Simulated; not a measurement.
# What PBE and HSE06 cost for TiB18N18

The system is a supercell of composition TiB18N18 with a charge of +2 per cell. A run at the HSE06 level (37 atoms, 1×1×1 shifted k mesh) finished in 26 s, on 8 threads of an Arm Neoverse V1.

Cell: 37 atoms, edges of 7.465, 7.465 and 6.495 Å, angles of 90°, 90° and 120°, 8.47 Å³ per atom. Single points with forces, computed with an electronic-structure code. Settings: no spin polarisation. Hardware for each run: 8 threads of an Arm Neoverse V1.

| Method | Basis | k mesh | Gap (eV) | Largest force (eV/Å) | Wall time |
| --- | --- | --- | --- | --- | --- |
| LDA | PAW (an earlier set), 420 eV | 1×1×1 shifted | 0.09 | 0.222 | 2.1 s |
| PBE | PAW (an earlier set), 420 eV | 2×2×2 shifted | 0.03 | 0.411 | 6.1 s |
| r²SCAN | PAW (an earlier set), 500 eV | 1×1×1 shifted | 0.56 | 0.116 | 3.3 s |
| HSE06 | PAW (an earlier set), 420 eV | 1×1×1 shifted | 1.92 | 0.155 | 26 s |

With matching settings and hardware, HSE06 took about 12 times as long as LDA. No ratio to LDA is drawn for r²SCAN, since the runs differ in settings. The gap is 1.83 eV wider with HSE06 than with LDA.

The HSE06 run was launched with `dft run input.yaml --threads 8 --pin off --max-ram 19783MiB --backend cpu --events-out ev --progress --plain --runs-dir out`.

Each time is the wall time of a single run on a shared host, where other jobs can slow it. The program was a development build of December 2026, and later builds may differ in speed. Gaps lie between the cell's highest filled and lowest empty level on the k mesh. The 1×1×1 mesh is coarse, and a denser one would cost more. The results hold for the settings shown, and need not be converged.
